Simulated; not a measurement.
# C2H5AlSn: results and run times by method

C2H5AlSn has 9 atoms, and is taken here as neutral and with spin multiplicity 1. A run at the r²SCAN-D4/def2-SVP level (97 basis functions) finished in 4.5 s, on 2 threads of an Intel Xeon at 2.5 GHz (Skylake/Cascade Lake). Every run below took under ten seconds.

Neighbour distances include: Al–Sn 2.94 Å, Sn–C 2.16 Å, Al–C 1.99 Å, C–C 1.26 Å. No bond of normal length joins C2H3AlSn, H and H, which come within 0.83 Å. Single points, run with an electronic-structure code. Each run used 2 threads of an Intel Xeon at 2.5 GHz (Skylake/Cascade Lake).
- r²SCAN-D4 (def2-SVP, 97 functions; no search from other starts; core potential): 4.5 s; energy −535.65620 hartree, HOMO–LUMO gap 2.75 eV
- HF (STO-3G, 51 functions): 1.8 s; energy −6279.74699 hartree

No cost ratio is given, since the runs differ in settings.

The r²SCAN-D4/def2-SVP run was launched with `dft run input.yaml --threads 2 --pin off --max-ram 4350MiB --events-out events.jsonl --progress --plain --runs-dir runs`.

Times are wall-clock times, each measured once on a host shared with other jobs, which makes it rough. The times of the program are those of a development build of December 2026. Unless noted, its times include a search for a lower state from other starts. The results hold for the settings shown, and need not be converged.
